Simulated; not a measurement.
# How long does CCSD(T) take for C4H5ClN2S?

C4H5ClN2S (SMILES CSc1[nH]cnc1Cl) has 13 atoms, and is taken here as neutral and with spin multiplicity 1. A run at the CCSD(T)/def2-SVP level (145 basis functions) needed 32 s, on 4 threads of an Arm Neoverse V1. Every run below took under a minute.

Neighbour distances include: C–Cl 1.72 Å, C–S 1.74 to 1.83 Å, C–N 1.32 to 1.39 Å, C–C 1.39 Å. Single points, computed with an electronic-structure code. Each one ran with 4 threads of an Arm Neoverse V1.
- MP2 (def2-TZVPP, 340 functions; 16 frozen orbitals): 11 s; energy −1121.82768 hartree, correlation energy −1.41374 hartree
- CCSD(T) (def2-SVP, 145 functions; 16 frozen orbitals): 32 s; energy −1121.03908 hartree, correlation energy −1.22063 hartree

No cost ratio is given, since the runs differ in settings.

Another geometry was used too. Neighbour distances include: C–Cl 1.70 Å, C–S 1.75 to 1.82 Å, C–N 1.30 to 1.37 Å, C–C 1.38 Å. Single point, run with an electronic-structure code. Settings: def2-SVP (145 functions); no search from other starts. r²SCAN-D4 took 2.1 s on 4 threads of an Arm Neoverse V1. Result: energy −1122.65507 hartree.

The CCSD(T)/def2-SVP run was launched with `dft run input.yaml --threads 4 --pin off --max-ram 7830MiB --events-out events.jsonl --progress --plain --runs-dir runs`.

Times are wall-clock times, each measured once on a host shared with other jobs, which makes it rough. The program was a development build of December 2026, and later builds may differ in speed. Unless noted, its times include a search for a lower state from other starts. Results belong to these settings; their convergence is not shown here.
